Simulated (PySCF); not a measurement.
# What PBE and B3LYP cost for PbN3H9

PbN3H9 has 13 atoms, and is taken here with a charge of +2 and with spin multiplicity 1. A run at the B3LYP level (113 basis functions) needed 4.1 s in PySCF, on 2 threads of an AMD EPYC 9B45 (Zen 5), building on an earlier run. Every run below took under ten seconds.

Neighbour distances: Pb–N 2.52 Å, N–H 1.04 Å. Single points with forces, computed with PySCF 2.14.0. Settings: Pb def2-SVP with ECP60, N def2-SVP, H def2-SVP (113 functions); density fitting; started from an earlier run. Each run used 2 threads of an AMD EPYC 9B45 (Zen 5).

| Method | Energy (hartree) | HOMO–LUMO gap (eV) | Wall time |
| --- | --- | --- | --- |
| PBE | −361.73145 | 5.55 | 4.9 s |
| r²SCAN | −361.90009 | 6.13 | 6.9 s |
| HF | −359.82281 | 12.96 | 1.4 s |
| B3LYP | −361.98251 | 7.01 | 4.1 s |

No ratio to PBE is drawn for r²SCAN or B3LYP, because of a start from an earlier run.

The B3LYP run was launched with `OMP_NUM_THREADS=2 python run.py`.

Times are wall-clock times, each measured once on a host shared with other jobs, which makes it rough. Results belong to these settings; their convergence is not shown here.
